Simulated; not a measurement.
# C5H5F5O3Ti: results and run times by method

C5H5F5O3Ti (SMILES CC1=CC(C(F)(F)F)=[O+][Ti-]([OH])([F])([F])[O]1) has 19 atoms, and is taken here as neutral and with spin multiplicity 1. A run at the CCSD(T)/def2-TZVPP level (537 basis functions) took 94 s, on one NVIDIA H100 GPU and 11 threads of an AMD EPYC 7R13 (Zen 3). Every run below took under five minutes.

Neighbour distances include: Ti–F 1.76 Å, Ti–O 1.79 to 2.08 Å, C–F 1.33 Å, C–O 1.25 to 1.27 Å. Single points, computed with an electronic-structure code. Each one ran with one NVIDIA H100 GPU and 11 threads of an AMD EPYC 7R13 (Zen 3).

| Method | Basis | Energy (hartree) | Correlation energy (hartree) | HOMO–LUMO gap (eV) | Dipole (D) | Wall time | Notes |
| --- | --- | --- | --- | --- | --- | --- | --- |
| BLYP-D4 | def2-TZVPP (537 functions) | −1768.53731 | – | 3.43 | – | 2.4 s |  |
| revPBE-D4 | def2-TZVPP (537 functions) | −1768.25685 | – | 3.46 | – | 2.5 s |  |
| B97M-V | def2-TZVPP (537 functions) | −1768.14755 | – | 3.87 | – | 3.4 s |  |
| r²SCAN-D4 | def2-TZVPP (537 functions) | −1768.16838 | – | 3.78 | 6.48 | 3.0 s | also forces |
| HSE06-D4 | def2-TZVPP (537 functions) | −1767.40853 | – | 4.64 | – | 3.4 s |  |
| PBE0-D4 | def2-TZVPP (537 functions) | −1767.45770 | – | 5.41 | – | 2.5 s |  |
| ωB97X-V | def2-TZVPP (537 functions) | −1768.15986 | – | 9.76 | – | 4.0 s |  |
| PBE-QIDH | def2-TZVPP (537 functions) | −1767.20047 | – | – | – | 3.8 s | 18 frozen orbitals |
| MP2 | def2-QZVPP (984 functions) | −1766.58385 | −3.42225 | – | – | 6.5 s | 18 frozen orbitals |
| RPA@PBE | def2-TZVPP (537 functions) | −1767.67192 | −4.81395 | – | – | 8.0 s | 18 frozen orbitals |
| CCSD(T) | def2-TZVPP (537 functions) | −1766.41398 | −3.30745 | – | – | 94 s | 18 frozen orbitals |

No ratio to BLYP-D4/def2-TZVPP is drawn for the higher levels, because of different settings or a GPU on a shared host.

The CCSD(T)/def2-TZVPP run was launched with `dft run in.yaml --threads 11 --pin off --events-out ev --progress --plain --max-ram 174080MiB --backend cuda --devices 0, --max-vram 75GiB`.

Times are wall-clock times, each measured once on a host shared with other jobs, which makes it rough. The program was a development build of December 2026, and later builds may differ in speed. Unless noted, its times include a search for a lower state from other starts. Results belong to these settings; their convergence is not shown here.
